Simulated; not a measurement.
# C8H18O3Si at 5 levels of theory: results, times and hardware

C8H18O3Si has 30 atoms, and is taken here as neutral and with spin multiplicity 1. A run at the RPA@PBE/def2-SVP level (262 basis functions) finished in 4.5 s, on 4 threads of an AMD EPYC 9B45 (Zen 5), building on an earlier run. Every run below took under ten seconds.

Neighbour distances include: Si–O 1.67 to 1.68 Å, Si–C 1.86 Å, C–O 1.42 to 1.43 Å, C–C 1.35 to 1.52 Å. Single points, computed with an electronic-structure code. Settings: no search from other starts; started from an earlier run. Each one ran with 4 threads of an AMD EPYC 9B45 (Zen 5).
- PBE-D4 (def2-SVP, 262 functions): 1.7 s; energy −829.65471 hartree, HOMO–LUMO gap 4.82 eV
- r²SCAN-D4 (def2-TZVP, 486 functions): 6.0 s; energy −830.86544 hartree, HOMO–LUMO gap 5.29 eV
- PBE0-D4 (def2-SVP, 262 functions): 3.1 s; energy −829.74038 hartree, HOMO–LUMO gap 7.31 eV
- MP2 (def2-SVP, 262 functions; 16 frozen orbitals): 3.5 s; energy −828.32815 hartree, correlation energy −1.76087 hartree
- RPA@PBE (def2-SVP, 262 functions; 16 frozen orbitals): 4.5 s; energy −829.31979 hartree, correlation energy −2.85540 hartree

No ratio to PBE-D4/def2-SVP is drawn for the higher levels, because of different settings or a start from an earlier run.

The RPA@PBE/def2-SVP run was launched with `dft run in.yaml --threads 4 --pin off --events-out ev --progress --plain --max-ram 6963MiB`.

Each time is the wall time of a single run on a host shared with other jobs, which makes it rough. The program was a development build of December 2026, and later builds may differ in speed. The results hold for the settings shown, and need not be converged.
